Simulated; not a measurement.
# How long does HSE06 take for C3H8Si?

C3H8Si (SMILES C=C(C)[SiH3]) has 12 atoms, and is taken here as neutral and with spin multiplicity 3, which need not be its ground state. A run at the HSE06-D3(BJ)-ATM/6-31G level (56 basis functions) needed 2.5 s, on 2 threads of an Intel Xeon Platinum 8375C (Ice Lake). Every run below took under ten seconds.

Neighbour distances: Si–C 1.89 Å, C–C 1.33 to 1.50 Å, Si–H 1.46 to 1.47 Å, C–H 1.08 to 1.09 Å. Single point, computed with an electronic-structure code. Settings: def2-SVP (100 functions); unrestricted; no search from other starts. r²SCAN-D4 took 1.4 s on 2 threads of an Intel Xeon 6975P-C (Granite Rapids). Result: energy −408.15888 hartree.

Another geometry was used too. Neighbour distances: Si–C 1.91 Å, C–C 1.46 to 1.52 Å, Si–H 1.40 to 1.59 Å, C–H 0.97 to 1.17 Å. The geometry need not be a minimum. Single point with forces, run with an electronic-structure code. Settings: 6-31G (56 functions); unrestricted. HSE06-D3(BJ)-ATM took 2.5 s on 2 threads of an Intel Xeon Platinum 8375C (Ice Lake). Result: energy −408.06550 hartree, dipole 0.72 D.

The HSE06-D3(BJ)-ATM/6-31G run was launched with `dft run in.yaml --threads 2 --pin off --events-out ev --progress --plain --max-ram 4352MiB`.

Times are wall-clock times, each measured once on a host shared with other jobs, which makes it rough. The times of the program are those of a development build of December 2026. Unless noted, its times include a search for a lower state from other starts. Results belong to these settings; their convergence is not shown here.
